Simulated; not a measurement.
CH7B2N at 2 levels of theory: results, times and hardware

CH7B2N has 11 atoms, and is taken here with a charge of +1 and with spin multiplicity 2. A run at the r²SCAN-D4/def2-SVP level (91 basis functions) needed 2.6 s, on 2 threads of an Intel Xeon Platinum 8259CL (Cascade Lake). Every run below took under ten seconds.

Neighbour distances include: B–N 1.45 to 1.59 Å, B–C 1.56 Å, B–B 1.64 Å, N–H 1.02 Å. Single points, computed with an electronic-structure code. Settings: unrestricted. Each one ran with 2 threads of an Intel Xeon Platinum 8259CL (Cascade Lake).

Method     Basis                    Energy (hartree)  Wall time  Notes
r²SCAN-D4  def2-SVP (91 functions)  −146.24557        2.6 s      no search from other starts
HF         STO-3G (27 functions)    −143.71662        0.30 s

No ratio is drawn from the two times, since the runs differ in settings.

The r²SCAN-D4/def2-SVP run was launched with:
    dft run input.yaml --threads 2 --pin off --max-ram 4350MiB --events-out events.jsonl --progress --plain --runs-dir runs

Each time is the wall time of a single run on a host shared with other jobs, which makes it rough. The program was a development build of December 2026, and later builds may differ in speed. Unless noted, its times include a search for a lower state from other starts. Results belong to these settings; their convergence is not shown here.
